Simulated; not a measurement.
# C6H12Si: results and run times by method

C6H12Si (SMILES C[SiH2]C1CC12CC2) has 19 atoms, and is taken here as neutral and with spin multiplicity 1. A run at the r²SCAN-D4/def2-SVP level (162 basis functions) finished in 2.7 s, on 4 threads of an Arm Neoverse V1. Every run below took under ten seconds.

Neighbour distances: Si–C 1.89 to 1.90 Å, C–C 1.47 to 1.52 Å, Si–H 1.47 Å, C–H 1.08 to 1.09 Å. Single points, run with an electronic-structure code. Each run used 4 threads of an Arm Neoverse V1.

| Method | Basis | Energy (hartree) | Wall time | Notes |
| --- | --- | --- | --- | --- |
| r²SCAN-D4 | def2-SVP (162 functions) | −524.85888 | 2.7 s | no search from other starts |
| HF | STO-3G (51 functions) | −516.98362 | 0.24 s |  |

No cost ratio is given, since the runs differ in settings.

The r²SCAN-D4/def2-SVP run was launched with `dft run input.yaml --threads 4 --pin off --max-ram 7830MiB --events-out events.jsonl --progress --plain --runs-dir runs`.

Times are wall-clock times, each measured once on a shared host, where other jobs can slow it. The times of the program are those of a development build of December 2026. Unless noted, its times include a search for a lower state from other starts. Results belong to these settings; their convergence is not shown here.
